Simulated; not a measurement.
What PBE and r²SCAN cost for Si2Sb2Te

The system is a crystal of composition Si2Sb2Te. A run at the r²SCAN level (5 atoms, 10×10×10 k mesh) needed 60 s, on 1 thread of an Intel Xeon 6975P-C (Granite Rapids). Every run below took under five minutes.

Cell: 5 atoms, space group Imm2, edges of 7.165 Å, angles of 146.6°, 61.3° and 130.1°, 30.63 Å³ per atom. Single points with forces and stress, computed with an electronic-structure code. Settings: a 10×10×10 k mesh; no spin polarisation. Hardware for each run: 1 thread of an Intel Xeon 6975P-C (Granite Rapids).

Method  Basis        Gap (eV)  Pressure (GPa)  Largest force (eV/Å)  Wall time  Notes
PBE     PAW, 420 eV  0.12      0.0             0.002                 2.8 min    also bands on a path, DOS, Bader charges, populations and fields on a grid
r²SCAN  PAW, 500 eV  0.35      −1.1            0.214                 60 s

No ratio is drawn from the two times, since the runs differ in settings.

The r²SCAN run was launched with:
    dft run input.yaml --threads 1 --pin off --max-ram 2560MiB --backend cpu --events-out ev --progress --plain --runs-dir out

Times are wall-clock times, each measured once on a shared host, where other jobs can slow it. The program was a development build of December 2026, and later builds may differ in speed. Gaps are read on the k mesh, which can miss the band edges. Results belong to these settings; their convergence is not shown here.
